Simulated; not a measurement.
# CH4Br at 11 levels of theory: results, times and hardware

CH4Br (SMILES C.[Br-]) has 6 atoms, and is taken here with a charge of −1 and with spin multiplicity 1. A run at the CCSD(T)/def2-TZVPPD level (162 basis functions) finished in 39 s, on 2 threads of an Arm Neoverse V1. Every run below took under a minute.

Neighbour distances: C–H 1.09 Å. No bond of normal length joins Br and CH4, which come within 2.84 Å. Single points, run with an electronic-structure code. Hardware for each run: 2 threads of an Arm Neoverse V1.

| Method | Basis | Energy (hartree) | Correlation energy (hartree) | Wall time | Notes |
| --- | --- | --- | --- | --- | --- |
| BLYP-D4 | def2-TZVPPD (162 functions) | −2614.77316 | – | 2.0 s |  |
| PBE-D4 | def2-TZVPPD (162 functions) | −2614.32013 | – | 2.4 s |  |
| B97M-V | def2-TZVPPD (162 functions) | −2614.30892 | – | 8.0 s |  |
| r²SCAN-D4 | def2-TZVPPD (162 functions) | −2614.72752 | – | 4.0 s |  |
| HF | STO-3G (27 functions) | −2584.26372 | – | 0.10 s |  |
| B3LYP-D4 | def2-TZVPPD (162 functions) | −2614.81652 | – | 2.6 s |  |
| HSE06-D4 | def2-TZVPPD (162 functions) | −2614.42119 | – | 3.0 s |  |
| ωB97M-V | def2-TZVPPD (162 functions) | −2614.59148 | – | 7.0 s |  |
| B2PLYP | def2-TZVPPD (162 functions) | −2614.34715 | – | 5.5 s | 10 frozen orbitals |
| MP2 | def2-QZVPPD (293 functions) | −2613.56999 | −0.81689 | 13 s | 10 frozen orbitals |
| CCSD(T) | def2-TZVPPD (162 functions) | −2613.23028 | −0.52794 | 39 s | 10 frozen orbitals |

At the same numerical settings on the same kind of machine, r²SCAN-D4/def2-TZVPPD took about 2.0 times as long as BLYP-D4/def2-TZVPPD, ωB97M-V/def2-TZVPPD about 3.6 times and CCSD(T)/def2-TZVPPD about 20 times. No ratio to BLYP-D4/def2-TZVPPD is drawn for B2PLYP/def2-TZVPPD or MP2/def2-QZVPPD, because of different settings or possibly different loads on the hosts.

The CCSD(T)/def2-TZVPPD run was launched with `dft run in.yaml --threads 2 --pin off --events-out ev --progress --plain --max-ram 5222MiB`.

Times are wall-clock times, each measured once on a host shared with other jobs, which makes it rough. The times of the program are those of a development build of December 2026. Unless noted, its times include a search for a lower state from other starts. Results belong to these settings; their convergence is not shown here.
